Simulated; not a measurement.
# Timings for BNH7OF: PBE, CCSD(T) and more

BNH7OF has 11 atoms, and is taken here as neutral and with spin multiplicity 1. A run at the CCSD(T)/def2-TZVPP level (222 basis functions) needed 25 s, on 4 threads of an AMD EPYC 9R45 (Zen 5).

Neighbour distances include: B–N 1.39 Å, F–H 0.95 Å, O–H 0.96 to 0.97 Å, N–H 1.01 Å. No bond of normal length joins BNH4, HF and H2O, which come within 1.61 Å. The geometry need not be a minimum. Single points, run with an electronic-structure code. Each run used 4 threads of an AMD EPYC 9R45 (Zen 5).

| Method | Basis | Energy (hartree) | Correlation energy (hartree) | HOMO–LUMO gap (eV) | Wall time | Notes |
| --- | --- | --- | --- | --- | --- | --- |
| BLYP-D4 | def2-TZVPP (222 functions) | −258.99748 | – | – | 0.70 s |  |
| PBE-D4 | def2-TZVPP (222 functions) | −258.75651 | – | – | 0.55 s |  |
| B97M-V | def2-TZVPP (222 functions) | −258.98149 | – | – | 1.8 s |  |
| r²SCAN-D4 | def2-TZVPP (222 functions) | −258.91537 | – | – | 0.95 s |  |
| HF | STO-3G (27 functions) | −254.01777 | – | – | 0.10 s |  |
| B3LYP-D4 | def2-TZVPP (222 functions) | −259.07308 | – | – | 0.70 s |  |
| PBE0-D4 | def2-TZVPP (222 functions) | −258.76872 | – | 8.75 | 0.75 s |  |
| ωB97M-V | def2-TZVPP (222 functions) | −258.94586 | – | – | 2.0 s |  |
| PBE-QIDH | def2-TZVPP (222 functions) | −258.73625 | – | – | 1.4 s | 4 frozen orbitals |
| MP2 | def2-QZVPP (438 functions) | −258.62226 | −0.93904 | – | 5.5 s | 4 frozen orbitals |
| RPA@PBE | def2-TZVPP (222 functions) | −259.01088 | −1.38159 | – | 1.4 s | 4 frozen orbitals |
| CCSD(T) | def2-TZVPP (222 functions) | −258.59709 | −0.92616 | – | 25 s | 4 frozen orbitals |

With matching settings and hardware, PBE-QIDH/def2-TZVPP took about 0.78 times as long as B97M-V/def2-TZVPP, RPA@PBE/def2-TZVPP about 0.81 times and CCSD(T)/def2-TZVPP about 14 times. A ratio under one can come from fewer iterations or a quieter host. No ratio to B97M-V/def2-TZVPP is drawn for B3LYP-D4/def2-TZVPP, PBE0-D4/def2-TZVPP or MP2/def2-QZVPP, because of different settings or a very short run.

The CCSD(T)/def2-TZVPP run was launched with `dft run in.yaml --threads 4 --pin off --events-out ev --progress --plain --max-ram 9574MiB`.

Each time is the wall time of a single run on a shared host, where other jobs can slow it. The times of the program are those of a development build of December 2026. Unless noted, its times include a search for a lower state from other starts. Results belong to these settings; their convergence is not shown here.
